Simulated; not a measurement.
# How long does PBE0 take for SiN2Cl?

SiN2Cl (SMILES Cl[Si]1=N[N-]1) has 4 atoms, and is taken here with a charge of −1 and with spin multiplicity 3, which need not be its ground state. A run at the PBE0/def2-TZVPD level (163 basis functions) needed 11 s, on 1 thread of an Arm Neoverse V1.

Neighbour distances: Si–Cl 2.32 Å, Si–N 1.91 Å, N–N 1.22 Å. Single point, computed with an electronic-structure code. Settings: def2-TZVPD (163 functions); unrestricted. PBE0 took 11 s on 1 thread of an Arm Neoverse V1. Result: energy −858.86418 hartree.

Another geometry was used too. Neighbour distances: Si–Cl 2.50 Å, Si–N 1.82 Å, N–N 1.23 Å. Single point, run with an electronic-structure code. Settings: def2-SVPD (91 functions); unrestricted; no search from other starts. r²SCAN-D4 took 5.1 s on 1 thread of an Arm Neoverse V1. Result: energy −858.76896 hartree.

The PBE0/def2-TZVPD run was launched with `dft run input.yaml --threads 1 --pin off --max-ram 2610MiB --events-out events.jsonl --progress --plain --runs-dir runs`.

Times are wall-clock times, each measured once on a host shared with other jobs, which makes it rough. The times of the program are those of a development build of December 2026. Unless noted, its times include a search for a lower state from other starts. Results belong to these settings; their convergence is not shown here.
